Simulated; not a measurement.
# How long does PBE0 take for PtAs2H8?

PtAs2H8 has 11 atoms, and is taken here with a charge of −1 and with spin multiplicity 2. A run at the PBE0-D4/def2-TZVPD level (223 basis functions) finished in 30 s, on 4 threads of an Arm Neoverse V1, building on an earlier run. Every run below took under a minute.

Neighbour distances: Pt–As 2.35 Å, Pt–H 1.65 to 1.66 Å, As–H 1.51 Å. Single points, run with an electronic-structure code. Settings: def2-TZVPD (223 functions); unrestricted; no search from other starts; core potential; started from an earlier run. Hardware for each run: 4 threads of an Arm Neoverse V1.
- PBE-D4: 8.5 s; energy −4595.28619 hartree
- r²SCAN-D4: 20 s; energy −4595.94946 hartree
- PBE0-D4: 30 s; energy −4595.35945 hartree

No ratio to PBE-D4 is drawn for r²SCAN-D4 or PBE0-D4, because of a start from an earlier run. The highest filled level lies above zero in at least one run, where the extra charge is then held only by the finite basis.

The PBE0-D4 run was launched with `dft run in.yaml --threads 4 --pin off --events-out ev --progress --plain --max-ram 3916MiB`.

Each time is the wall time of a single run on a shared host, where other jobs can slow it. The times of the program are those of a development build of December 2026. The results hold for the settings shown, and need not be converged.
